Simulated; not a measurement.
# How long does PBE0 take for Li9?

Li9 has 9 atoms, and is taken here with a charge of +1 and with spin multiplicity 1. A run at the PBE0/def2-TZVP level (126 basis functions) took 1.1 s, on 4 threads of an Arm Neoverse V1, building on an earlier run.

Neighbour distances: Li–Li 2.61 to 3.20 Å. Single points, run with an electronic-structure code. Settings: def2-TZVP (126 functions); no search from other starts; started from an earlier run. Hardware for each run: 4 threads of an Arm Neoverse V1.
- PBE: 1.1 s; energy −67.33655 hartree, HOMO–LUMO gap 1.45 eV
- PBE0: 1.1 s; energy −67.37367 hartree, HOMO–LUMO gap 2.45 eV

No ratio is drawn from the two times, because of a start from an earlier run.

The PBE0 run was launched with `dft run in.yaml --threads 4 --pin off --events-out ev --progress --plain --max-ram 3916MiB`.

Times are wall-clock times, each measured once on a host shared with other jobs, which makes it rough. The program was a development build of December 2026, and later builds may differ in speed. Results belong to these settings; their convergence is not shown here.
